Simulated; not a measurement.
How long does CCSD(T) take for C2HClO2?

C2HClO2 (SMILES O=C=C(O)Cl) has 6 atoms, and is taken here as neutral and with spin multiplicity 1. A run at the CCSD(T)/def2-TZVPP level (180 basis functions) needed 53 s, on 2 threads of an Arm Neoverse V2. Every run below took under a minute.

Neighbour distances: C–Cl 1.73 Å, C–O 1.16 to 1.36 Å, C–C 1.32 Å, O–H 0.97 Å. Single points, run with an electronic-structure code. Each one ran with 2 threads of an Arm Neoverse V2.

Method     Basis                       Energy (hartree)  Correlation energy (hartree)  HOMO–LUMO gap (eV)  Dipole (D)  Wall time  Notes
LDA        def2-TZVPP (180 functions)  −684.27158        –                             2.19                –           0.95 s
BLYP-D4    def2-TZVPP (180 functions)  −687.48057        –                             2.34                –           1.6 s
B97M-V     def2-TZVPP (180 functions)  −687.34215        –                             2.97                –           6.0 s
r²SCAN-D4  def2-TZVPP (180 functions)  −687.36187        –                             2.71                1.85        4.0 s      also forces
HSE06-D4   def2-TZVPP (180 functions)  −687.09188        –                             3.87                –           2.2 s
PBE0-D4    def2-TZVPP (180 functions)  −687.11000        –                             4.66                –           2.0 s
ωB97X-V    def2-TZVPP (180 functions)  −687.35974        –                             9.36                –           6.0 s
PBE-QIDH   def2-TZVPP (180 functions)  −686.98031        –                             –                   –           3.9 s      9 frozen orbitals
MP2        def2-QZVPP (328 functions)  −686.62980        −1.02844                      –                   –           11 s       9 frozen orbitals
RPA@PBE    def2-TZVPP (180 functions)  −686.98224        −1.46595                      –                   –           3.4 s      9 frozen orbitals
CCSD(T)    def2-TZVPP (180 functions)  −686.59168        −1.01306                      –                   –           53 s       9 frozen orbitals

With matching settings and hardware, PBE-QIDH/def2-TZVPP took about 2.5 times as long as BLYP-D4/def2-TZVPP, RPA@PBE/def2-TZVPP about 2.2 times and CCSD(T)/def2-TZVPP about 34 times. No ratio to BLYP-D4/def2-TZVPP is drawn for r²SCAN-D4/def2-TZVPP or MP2/def2-QZVPP, since the runs differ in settings.

The CCSD(T)/def2-TZVPP run was launched with:
    dft run in.yaml --threads 2 --pin off --events-out ev --progress --plain --max-ram 4352MiB

Times are wall-clock times, each measured once on a shared host, where other jobs can slow it. The program was a development build of December 2026, and later builds may differ in speed. Unless noted, its times include a search for a lower state from other starts. Results belong to these settings; their convergence is not shown here.
